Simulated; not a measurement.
# TaSi11O24 at 2 levels of theory: results, times and hardware

The system is a supercell of composition TaSi11O24. A run at the HSE06 level (36 atoms, 1×1×1 shifted k mesh) took 21 s, on one NVIDIA H100 GPU and 4 threads of an AMD EPYC 7R13 (Zen 3). Every run below took under a minute.

Cell: 36 atoms, edges of 9.902, 9.902 and 5.443 Å, angles of 90°, 90° and 120°, 12.84 Å³ per atom. Single points with forces, populations and analysis of states, computed with an electronic-structure code. Settings: a 1×1×1 shifted k mesh; spin-polarised; symmetry off.

| Method | Basis | Gap (eV) | Largest force (eV/Å) | Net moment (μB) | Wall time | Hardware |
| --- | --- | --- | --- | --- | --- | --- |
| r²SCAN | PAW, 500 eV | 2.10 | 0.466 | 1.00 | 35 s | 4 threads, AMD EPYC 7R13 (Zen 3) |
| HSE06 | PAW, 420 eV | 2.93 | 0.497 | 1.00 | 21 s | 1 × NVIDIA H100 + 4 threads, AMD EPYC 7R13 (Zen 3) |

No ratio is drawn from the two times, since the runs differ in hardware and settings.

The HSE06 run was launched with `dft run in.yaml --threads 4 --pin off --max-ram 61750MiB --runs-dir r --events-out ev --progress --plain --backend cuda --devices 0, --max-vram 37GiB`.

Times are wall-clock times, each measured once on a host shared with other jobs, which makes it rough. Other jobs may have used the GPU too. The times of the program are those of a development build of December 2026. With spin, its times can include a search for a lower state. Gaps lie between the cell's highest filled and lowest empty level on the k mesh. The 1×1×1 mesh is coarse, and a denser one would cost more. Results belong to these settings; their convergence is not shown here.
